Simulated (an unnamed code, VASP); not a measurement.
# How long does r²SCAN take for CaB2C6?

The system is a crystal of composition CaB2C6. A relaxation of cell and atoms at the r²SCAN+rVV10 level (9 atoms, 6×6×6 k mesh) finished in 92 s in the unnamed code, on 4 threads of an Intel Xeon at 2.5 GHz (Skylake/Cascade Lake).

Starting cell: 9 atoms, space group P-31m, edges of 5.313, 5.313 and 4.251 Å, angles of 90°, 90° and 120°, 11.55 Å³ per atom. Relaxation of cell and atoms, computed with the unnamed code. Further output: fields on a grid. Settings: plane waves to 500 eV with PAW; a 6×6×6 k mesh; no spin polarisation. r²SCAN+rVV10 took 92 s on 4 threads of an Intel Xeon at 2.5 GHz (Skylake/Cascade Lake). Result: relaxed volume 11.73 Å³/atom, no gap.

The cell is the same as at the start above. Single point with forces and stress, run with VASP 6.6.1. Settings: plane waves to 600 eV with PAW (B, C, Ca_sv); a 6×6×4 k mesh; no spin polarisation; PBEsol. Result: no gap, pressure 0.4 GPa, largest force 0.154 eV/Å.

The r²SCAN+rVV10 run was launched with `dft run input.yaml --threads 4 --pin off --max-ram 4608MiB --backend cpu --events-out ev --progress --plain --runs-dir out`.

Each time is the wall time of a single run on a shared host, where other jobs can slow it. The unnamed code was a development build of December 2026, and later builds may differ in speed. The results hold for the settings shown, and need not be converged.
